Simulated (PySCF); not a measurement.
How long does PBE0 take for C4H8BFO2?

C4H8BFO2 (SMILES CB1OCC(F)CO1) has 16 atoms, and is taken here as neutral and with spin multiplicity 1. An NMR calculation at the PBE0/pcSseg-1 level (176 basis functions) finished in 23 s in PySCF, on 1 thread of an Arm Neoverse V1. Every run below took under a minute.

Neighbour distances include: C–F 1.37 Å, C–O 1.41 Å, B–O 1.37 Å, C–C 1.52 Å. NMR calculations, run with PySCF 2.14.0 (with in-house routines). Settings: pcSseg-1 (176 functions); density fitting. Hardware for each run: 1 thread of an Arm Neoverse V1.

Method  Mean C shielding (ppm)  Mean H shielding (ppm)  HOMO–LUMO gap (eV)  Wall time  Notes
KT2     129.4                   28.59                   7.00                34 s
PBE0    131.1                   28.68                   9.47                23 s       also field gradients

No ratio is drawn from the two times, since the runs differ in settings.

Times are wall-clock times, each measured once on a shared host, where other jobs can slow it. The results hold for the settings shown, and need not be converged.
